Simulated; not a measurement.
# C3H6S2: results and run times by method

C3H6S2 has 11 atoms, and is taken here with a charge of +1 and with spin multiplicity 2. A run at the CCSD(T)/def2-SVP level (108 basis functions) needed 3.1 min, on 1 thread of an Intel Xeon Platinum 8175M (Skylake).

Neighbour distances: S–S 2.05 Å, C–S 1.81 Å, C–C 1.54 Å, C–H 1.09 Å. Single points, run with an electronic-structure code. Settings: def2-SVP (108 functions); unrestricted. Each run used 1 thread of an Intel Xeon Platinum 8175M (Skylake).

| Method | Energy (hartree) | Correlation energy (hartree) | Wall time | Notes |
| --- | --- | --- | --- | --- |
| PBE | −913.17643 | – | 17 s |  |
| SVWN5 | −909.84683 | – | 12 s |  |
| r²SCAN | −913.54842 | – | 34 s |  |
| HF | −911.52404 | – | 31 s |  |
| B3LYP | −913.70455 | – | 26 s |  |
| BHLYP | −913.58534 | – | 27 s |  |
| PBE0 | −913.25573 | – | 28 s |  |
| B2PLYP | −913.25100 | – | 32 s | 13 frozen orbitals |
| MP2 | −912.18850 | −0.66445 | 23 s | 13 frozen orbitals |
| CCSD(T) | −912.27775 | −0.75371 | 3.1 min | 13 frozen orbitals |

No ratio to PBE is drawn for the higher levels, because of different settings or searches for a lower state. MP2 gives 88 % of the correlation energy of CCSD(T).

The CCSD(T) run was launched with `dft run in.yaml --threads 1 --pin off --max-ram 3480MiB --events-out events.jsonl --progress --plain --runs-dir runs`.

Each time is the wall time of a single run on a shared host, where other jobs can slow it. The program was a development build of December 2026, and later builds may differ in speed. Unless noted, its times include a search for a lower state from other starts. The results hold for the settings shown, and need not be converged.
